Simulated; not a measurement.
CHNa at 16 levels of theory: results, times and hardware

CHNa has 3 atoms, and is taken here as neutral and with spin multiplicity 3, which need not be its ground state. A run at the CCSD(T)/def2-QZVPP level (145 basis functions) needed 4.5 s, on 4 threads of an Arm Neoverse V2. Every run below took under a minute.

Neighbour distances: Na–C 2.19 Å, C–H 1.10 Å. The geometry need not be a minimum. Single points, computed with an electronic-structure code.

Method          Basis                       Energy (hartree)  Correlation energy (hartree)  Wall time  Hardware                    Notes
LDA             cc-pVDZ (37 functions)      −199.60374        –                             0.78 s     1 thread, Arm Neoverse V2   unrestricted
PBE             cc-pVDZ (37 functions)      −200.66818        –                             1.6 s      1 thread, Arm Neoverse V2   unrestricted
r²SCAN          cc-pVDZ (37 functions)      −200.79187        –                             2.3 s      1 thread, Arm Neoverse V2   unrestricted
HF              cc-pVDZ (37 functions)      −200.18809        –                             0.21 s     1 thread, Arm Neoverse V2   unrestricted
B3LYP           cc-pVDZ (37 functions)      −200.85788        –                             1.3 s      1 thread, Arm Neoverse V2   unrestricted
PBE0            cc-pVDZ (37 functions)      −200.69142        –                             1.3 s      1 thread, Arm Neoverse V2   unrestricted
ωB97M-V         cc-pVDZ (37 functions)      −200.80671        –                             6.0 s      1 thread, Arm Neoverse V2   unrestricted
B2PLYP          cc-pVDZ (37 functions)      −200.67949        –                             2.0 s      1 thread, Arm Neoverse V2   6 frozen orbitals; unrestricted
RPA@PBE         cc-pVDZ (37 functions)      −200.37471        −0.19718                      2.8 s      1 thread, Arm Neoverse V2   6 frozen orbitals; unrestricted
SC-NEVPT2(4,4)  cc-pVDZ (37 functions)      −200.28715        –                             0.45 s     1 thread, Arm Neoverse V2   frozen core; restricted open-shell
CCSD            cc-pVDZ (37 functions)      −200.30821        −0.12012                      1.5 s      1 thread, Arm Neoverse V2   2 frozen orbitals; unrestricted
CCSD(T)         cc-pVDZ (37 functions)      −200.30930        −0.12121                      0.87 s     1 thread, Arm Neoverse V2   6 frozen orbitals; unrestricted
CCSD(T)         def2-QZVPP (145 functions)  −200.36467        −0.15658                      4.5 s      4 threads, Arm Neoverse V2  6 frozen orbitals; unrestricted
CCSDT(Q)        cc-pVDZ (37 functions)      −200.31008        −0.12199                      4.2 s      1 thread, Arm Neoverse V2   6 frozen orbitals; unrestricted
CCSDTQ          6-31G (24 functions)        −200.23237        −0.07232                      11 s       1 thread, Arm Neoverse V1   6 frozen orbitals; unrestricted
full CI         cc-pVDZ (37 functions)      −200.31005        –                             51 s       1 thread, Arm Neoverse V2   6 frozen orbitals; restricted open-shell

No ratio to PBE/cc-pVDZ is drawn for the higher levels, because of different hardware or settings or searches for a lower state. CCSDT(Q)/cc-pVDZ lies 0.78 millihartree below CCSD(T)/cc-pVDZ.

Another geometry was used too. Neighbour distances: Na–C 2.36 Å, C–H 1.12 Å. Single points, run with an electronic-structure code. Hardware for each run: 1 thread of an AMD EPYC 7B13 (Zen 3).

Method  Basis                     Energy (hartree)  Correlation energy (hartree)  Wall time  Notes
PBE     cc-pVDZ (37 functions)    −200.65980        –                             1.8 s      unrestricted
MP2     def2-SVPD (46 functions)  −200.18989        −0.11135                      0.51 s     6 frozen orbitals; restricted open-shell; also forces

No ratio is drawn from the two times, since the runs differ in settings.

The CCSD(T)/def2-QZVPP run was launched with:
    dft run in.yaml --threads 4 --pin off --events-out ev --progress --plain --max-ram 9574MiB

Each time is the wall time of a single run on a shared host, where other jobs can slow it. The program was a development build of December 2026, and later builds may differ in speed. Unless noted, its times include a search for a lower state from other starts. The results hold for the settings shown, and need not be converged.
